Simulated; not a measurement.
# Timings for CH7BN2O: BLYP, CCSD(T) and more

CH7BN2O (SMILES COB(N)N) has 12 atoms, and is taken here as neutral and with spin multiplicity 1. A run at the CCSD(T)/def2-TZVPP level (253 basis functions) finished in 2.3 min, on 4 threads of an Arm Neoverse V2. Every run below took under five minutes.

Neighbour distances include: C–O 1.40 Å, B–O 1.38 Å, B–N 1.42 Å, N–H 1.00 Å. Single points, run with an electronic-structure code. Each one ran with 4 threads of an Arm Neoverse V2.

| Method | Basis | Energy (hartree) | Correlation energy (hartree) | HOMO–LUMO gap (eV) | Dipole (D) | Wall time | Notes |
| --- | --- | --- | --- | --- | --- | --- | --- |
| BLYP-D4 | def2-TZVPP (253 functions) | −252.05885 | – | 5.27 | – | 1.8 s |  |
| revPBE-D4 | def2-TZVPP (253 functions) | −252.06851 | – | 5.43 | – | 1.5 s |  |
| B97M-V | def2-TZVPP (253 functions) | −252.09944 | – | 6.01 | – | 7.5 s |  |
| r²SCAN-D4 | def2-TZVPP (253 functions) | −251.99103 | – | 6.50 | 1.48 | 3.8 s | also forces |
| BHLYP-D4 | def2-TZVPP (253 functions) | −252.00289 | – | 9.56 | – | 2.0 s |  |
| HSE06-D4 | def2-TZVPP (253 functions) | −251.82896 | – | 6.89 | – | 2.0 s |  |
| PBE0-D4 | def2-TZVPP (253 functions) | −251.84282 | – | 7.66 | – | 1.9 s |  |
| PBE-QIDH | def2-TZVPP (253 functions) | −251.80451 | – | – | – | 4.4 s | 5 frozen orbitals |
| MP2 | def2-QZVPP (495 functions) | −251.64534 | −1.00338 | – | – | 19 s | 5 frozen orbitals |
| RPA@PBE | def2-TZVPP (253 functions) | −252.07695 | −1.49788 | – | – | 4.5 s | 5 frozen orbitals |
| CCSD(T) | def2-TZVPP (253 functions) | −251.63428 | −1.00493 | – | – | 2.3 min | 5 frozen orbitals |

With matching settings and hardware, PBE-QIDH/def2-TZVPP took about 2.4 times as long as BLYP-D4/def2-TZVPP, RPA@PBE/def2-TZVPP about 2.5 times and CCSD(T)/def2-TZVPP about 78 times. No ratio to BLYP-D4/def2-TZVPP is drawn for r²SCAN-D4/def2-TZVPP or MP2/def2-QZVPP, since the runs differ in settings.

The CCSD(T)/def2-TZVPP run was launched with `dft run in.yaml --threads 4 --pin off --events-out ev --progress --plain --max-ram 10444MiB`.

Times are wall-clock times, each measured once on a host shared with other jobs, which makes it rough. The program was a development build of December 2026, and later builds may differ in speed. Unless noted, its times include a search for a lower state from other starts. The results hold for the settings shown, and need not be converged.
